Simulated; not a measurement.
# The cost of calculations on CH6LiSi2

CH6LiSi2 (SMILES [SiH2+][Li-][CH2][SiH2+]) has 10 atoms, and is taken here with a charge of +1 and with spin multiplicity 1. A run at the r²SCAN-D4/def2-SVP level (89 basis functions) took 1.9 s, on 2 threads of an Arm Neoverse V1. Every run below took under ten seconds.

Neighbour distances include: Si–C 1.79 Å, Li–Si 2.61 Å, Li–C 2.10 Å, Si–H 1.45 to 1.48 Å. Single points, run with an electronic-structure code. Each one ran with 2 threads of an Arm Neoverse V1.

| Method | Basis | Energy (hartree) | Wall time | Notes |
| --- | --- | --- | --- | --- |
| r²SCAN-D4 | def2-SVP (89 functions) | −627.58744 | 1.9 s | no search from other starts |
| HF | STO-3G (34 functions) | −619.24291 | 0.12 s |  |

No cost ratio is given, since the runs differ in settings.

The r²SCAN-D4/def2-SVP run was launched with `dft run input.yaml --threads 2 --pin off --max-ram 4350MiB --events-out events.jsonl --progress --plain --runs-dir runs`.

Times are wall-clock times, each measured once on a shared host, where other jobs can slow it. The times of the program are those of a development build of December 2026. Unless noted, its times include a search for a lower state from other starts. The results hold for the settings shown, and need not be converged.
